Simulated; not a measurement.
# What PBE and CCSD(T) cost for C3H6BF

C3H6BF (SMILES CC1CB1F) has 11 atoms, and is taken here as neutral and with spin multiplicity 1. A run at the CCSD(T)/def2-TZVPP level (239 basis functions) finished in 1.7 min, on 4 threads of an Arm Neoverse V2. Every run below took under five minutes.

Neighbour distances: B–F 1.31 Å, C–C 1.51 to 1.59 Å, B–C 1.51 Å, C–H 1.09 Å. Single points, computed with an electronic-structure code. Hardware for each run: 4 threads of an Arm Neoverse V2.

| Method | Basis | Energy (hartree) | Correlation energy (hartree) | HOMO–LUMO gap (eV) | Dipole (D) | Wall time | Notes |
| --- | --- | --- | --- | --- | --- | --- | --- |
| PBE-D4 | def2-TZVPP (239 functions) | −242.42834 | – | 4.28 | 1.08 | 2.0 s | also forces |
| r²SCAN-D4 | def2-TZVPP (239 functions) | −242.59281 | – | 4.92 | 1.10 | 3.8 s | also forces |
| B3LYP-D4 | def2-TZVPP (239 functions) | −242.74525 | – | 6.24 | 1.13 | 3.1 s | also forces |
| PBE0-D4 | def2-TZVPP (239 functions) | −242.45327 | – | 6.67 | – | 2.0 s |  |
| ωB97X-V | def2-TZVPP (239 functions) | −242.65181 | – | 11.36 | – | 5.5 s |  |
| B2PLYP | def2-TZVPP (239 functions) | −242.53212 | – | – | – | 3.9 s | 5 frozen orbitals |
| MP2 | def2-QZVPP (465 functions) | −242.24436 | −0.91311 | – | – | 16 s | 5 frozen orbitals |
| CCSD(T) | def2-TZVPP (239 functions) | −242.23990 | −0.91959 | – | – | 1.7 min | 5 frozen orbitals |

At the same numerical settings on the same kind of machine, r²SCAN-D4/def2-TZVPP took about 1.9 times as long as PBE-D4/def2-TZVPP, and B3LYP-D4/def2-TZVPP about 1.5 times. No ratio to PBE-D4/def2-TZVPP is drawn for the other higher levels, since the runs differ in settings.

The CCSD(T)/def2-TZVPP run was launched with `dft run in.yaml --threads 4 --pin off --events-out ev --progress --plain --max-ram 10444MiB`.

Times are wall-clock times, each measured once on a shared host, where other jobs can slow it. The program was a development build of December 2026, and later builds may differ in speed. Unless noted, its times include a search for a lower state from other starts. The results hold for the settings shown, and need not be converged.
